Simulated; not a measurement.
# C6H11Si: results and run times by method

C6H11Si (SMILES C1C[Si+](C2CC2)C1) has 18 atoms, and is taken here with a charge of +1 and with spin multiplicity 1. A run at the r²SCAN-D4/def2-SVP level (157 basis functions) needed 1.8 s, on 4 threads of an AMD EPYC 7R43 (Zen 3). Every run below took under ten seconds.

Neighbour distances: Si–C 1.86 to 1.91 Å, C–C 1.48 to 1.56 Å, C–H 1.08 to 1.09 Å. Single points, computed with an electronic-structure code. Hardware for each run: 4 threads of an AMD EPYC 7R43 (Zen 3).
- r²SCAN-D4 (def2-SVP, 157 functions; no search from other starts): 1.8 s; energy −523.98768 hartree
- HF (STO-3G, 50 functions): 0.22 s; energy −516.23499 hartree

No cost ratio is given, since the runs differ in settings.

The r²SCAN-D4/def2-SVP run was launched with `dft run input.yaml --threads 4 --pin off --max-ram 7830MiB --events-out events.jsonl --progress --plain --runs-dir runs`.

Each time is the wall time of a single run on a shared host, where other jobs can slow it. The program was a development build of December 2026, and later builds may differ in speed. Unless noted, its times include a search for a lower state from other starts. The results hold for the settings shown, and need not be converged.
